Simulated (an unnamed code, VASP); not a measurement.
# What r²SCAN cost for AuSbCl4

The system is a crystal of composition AuSbCl4. A relaxation of cell and atoms at the r²SCAN+rVV10 level (6 atoms, 4×6×4 k mesh) finished in 7.2 min in the unnamed code, on 2 threads of an Arm Neoverse V2.

Starting cell: 6 atoms, space group P2/m, edges of 6.389, 3.876 and 7.673 Å, angles of 90°, 73.6° and 90°, 30.39 Å³ per atom. Relaxation of cell and atoms, computed with the unnamed code. Settings: plane waves to 500 eV with PAW; a 4×6×4 k mesh; no spin polarisation. r²SCAN+rVV10 took 7.2 min on 2 threads of an Arm Neoverse V2. Result: relaxed volume 26.70 Å³/atom, gap 1.17 eV.

The cell is the same as at the start above. Single point with forces and stress, computed with VASP 6.6.1. Settings: plane waves to 520 eV with PAW (Au, Cl, Sb); a 4×6×4 k mesh; no spin polarisation; PBEsol. Result: gap 0.95 eV, pressure −0.1 GPa, largest force 0.015 eV/Å.

The r²SCAN+rVV10 run was launched with `dft run input.yaml --threads 2 --pin off --max-ram 2211MiB --backend cpu --events-out ev --progress --plain --runs-dir out`.

Times are wall-clock times, each measured once on a host shared with other jobs, which makes it rough. The times of the unnamed code are those of a development build of December 2026. Gaps are read on the k mesh, which can miss the band edges. The results hold for the settings shown, and need not be converged.
